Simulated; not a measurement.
# The cost of calculations on WP2

The system is a crystal of composition WP2. A run at the r²SCAN level (3 atoms, 12×12×8 k mesh) finished in 7.7 s, on 2 threads of an Arm Neoverse V1.

Cell: 3 atoms, space group P-3m1, edges of 3.137, 3.137 and 5.234 Å, angles of 90°, 90° and 120°, 14.86 Å³ per atom. Single points with forces, stress and populations, computed with an electronic-structure code. Settings: a 12×12×8 k mesh; no spin polarisation. Each one ran with 2 threads of an Arm Neoverse V1.

| Method | Basis | Gap (eV) | Pressure (GPa) | Largest force (eV/Å) | Wall time | Notes |
| --- | --- | --- | --- | --- | --- | --- |
| LDA | PAW, 420 eV | none | −8.5 | 0.341 | 3.3 s |  |
| PBEsol | PAW, 420 eV | none | −5.7 | 0.126 | 3.3 s |  |
| r²SCAN | PAW, 500 eV | none | −2.0 | 0.315 | 7.7 s | also fields on a grid |

No ratio to LDA is drawn for r²SCAN, since the runs differ in settings.

The r²SCAN run was launched with `dft run input.yaml --threads 2 --pin off --max-ram 2662MiB --backend cpu --events-out ev --progress --plain --runs-dir out`.

Each time is the wall time of a single run on a host shared with other jobs, which makes it rough. The program was a development build of December 2026, and later builds may differ in speed. The results hold for the settings shown, and need not be converged.
